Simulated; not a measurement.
# What PBE and r²SCAN cost for Sr2Al2O

The system is a periodic cell of composition Sr2Al2O. A run at the r²SCAN level (5 atoms, 10×10×8 k mesh) took 34 s, on 1 thread of an AMD EPYC 9R45 (Zen 5).

Cell: 5 atoms, edges of 9.664, 9.664 and 4.188 Å, angles of 102.3°, 102.3° and 19.7°, 25.74 Å³ per atom. Single points with forces and stress, run with an electronic-structure code. Settings: a 10×10×8 k mesh; no spin polarisation. Each run used 1 thread of an AMD EPYC 9R45 (Zen 5).
- PBE (plane waves to 420 eV with PAW; also bands on a path, DOS, Bader charges, populations and fields on a grid): 85 s; no gap, pressure 0.0 GPa, largest force 0.007 eV/Å
- r²SCAN (plane waves to 500 eV with PAW): 34 s; no gap, pressure −0.6 GPa, largest force 0.102 eV/Å

No ratio is drawn from the two times, since the runs differ in settings.

The r²SCAN run was launched with `dft run input.yaml --threads 1 --pin off --max-ram 2560MiB --backend cpu --events-out ev --progress --plain --runs-dir out`.

Each time is the wall time of a single run on a shared host, where other jobs can slow it. The program was a development build of December 2026, and later builds may differ in speed. Results belong to these settings; their convergence is not shown here.
